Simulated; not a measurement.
# Hf3O6: results and run times by method

Hf3O6 has 9 atoms, and is taken here as neutral and with spin multiplicity 1. A run at the PBE0-D4/def2-TZVP level (306 basis functions) finished in 4.9 s, on 4 threads of an Intel Xeon 6975P-C (Granite Rapids), building on an earlier run. Every run below took under ten seconds.

Neighbour distances: Hf–Hf 3.15 to 3.35 Å, Hf–O 1.79 to 2.10 Å, O–O 1.51 Å. Single points, computed with an electronic-structure code. Settings: def2-TZVP (306 functions); no search from other starts; core potential; started from an earlier run. Hardware for each run: 4 threads of an Intel Xeon 6975P-C (Granite Rapids).

| Method | Energy (hartree) | HOMO–LUMO gap (eV) | Dipole (D) | Wall time | Notes |
| --- | --- | --- | --- | --- | --- |
| PBE-D4 | −595.58790 | 1.46 | 7.34 | 3.4 s | also forces |
| r²SCAN-D4 | −595.81101 | 1.77 | – | 5.5 s |  |
| PBE0-D4 | −595.42232 | 2.85 | – | 4.9 s |  |

No ratio to PBE-D4 is drawn for r²SCAN-D4 or PBE0-D4, since the runs differ in settings.

The PBE0-D4 run was launched with `dft run in.yaml --threads 4 --pin off --events-out ev --progress --plain --max-ram 6963MiB`.

Each time is the wall time of a single run on a host shared with other jobs, which makes it rough. The times of the program are those of a development build of December 2026. The results hold for the settings shown, and need not be converged.
